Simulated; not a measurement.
# What r²SCAN and PBE0 cost for CH6BBrSi

CH6BBrSi (SMILES [SiH3]CBBr) has 10 atoms, and is taken here as neutral and with spin multiplicity 3, which need not be its ground state. A run at the PBE0/def2-TZVPD level (228 basis functions) took 56 s, on 2 threads of an Intel Xeon at 2.5 GHz (Skylake/Cascade Lake). Every run below took under a minute.

Neighbour distances include: B–Br 1.93 Å, Si–C 1.91 Å, B–C 1.54 Å, Si–H 1.49 Å. Single point, run with an electronic-structure code. Settings: def2-TZVPD (228 functions); unrestricted. PBE0 took 56 s on 2 threads of an Intel Xeon at 2.5 GHz (Skylake/Cascade Lake). Result: energy −2929.59661 hartree.

Another geometry was used too. Neighbour distances include: B–Br 1.87 Å, Si–C 1.93 Å, B–C 1.54 Å, Si–H 1.46 Å. Single point, run with an electronic-structure code. Settings: def2-SVP (108 functions); unrestricted; no search from other starts. r²SCAN-D4 took 10 s on 2 threads of an Intel Xeon at 2.5 GHz (Skylake/Cascade Lake). Result: energy −2929.54784 hartree.

The PBE0/def2-TZVPD run was launched with `dft run input.yaml --threads 2 --pin off --max-ram 4350MiB --events-out events.jsonl --progress --plain --runs-dir runs`.

Times are wall-clock times, each measured once on a host shared with other jobs, which makes it rough. The times of the program are those of a development build of December 2026. Unless noted, its times include a search for a lower state from other starts. Results belong to these settings; their convergence is not shown here.
